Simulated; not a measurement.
# How long does PBE0 take for C2H3NO?

C2H3NO (SMILES NC1=CO1) has 7 atoms, and is taken here as neutral and with spin multiplicity 1. A geometry optimisation at the PBE0-D4/def2-SVP level (71 basis functions) finished in 38 s, on 1 thread of an Arm Neoverse V1.

Neighbour distances at the start include: C–O 1.27 to 1.36 Å, C–N 1.25 Å, C–C 1.26 Å, N–H 1.05 to 1.06 Å. Geometry optimisations, computed with an electronic-structure code. Settings: def2-SVP (71 functions).
- PBE-D4: 13 s on 2 threads of an Arm Neoverse V1; energy −207.48134 hartree, dipole 4.53 D
- PBE0-D4: 38 s on 1 thread of an Arm Neoverse V1; energy −207.47670 hartree, dipole 4.86 D

No ratio is drawn from the two times, since the runs differ in hardware and settings.

The PBE0-D4 run was launched with `dft run input.yaml --threads 1 --pin off --max-ram 2048MiB --backend cpu --events-out ev --progress --plain --runs-dir out`.

Times are wall-clock times, each measured once on a host shared with other jobs, which makes it rough. The program was a development build of December 2026, and later builds may differ in speed. Unless noted, its times include a search for a lower state from other starts. Results belong to these settings; their convergence is not shown here.
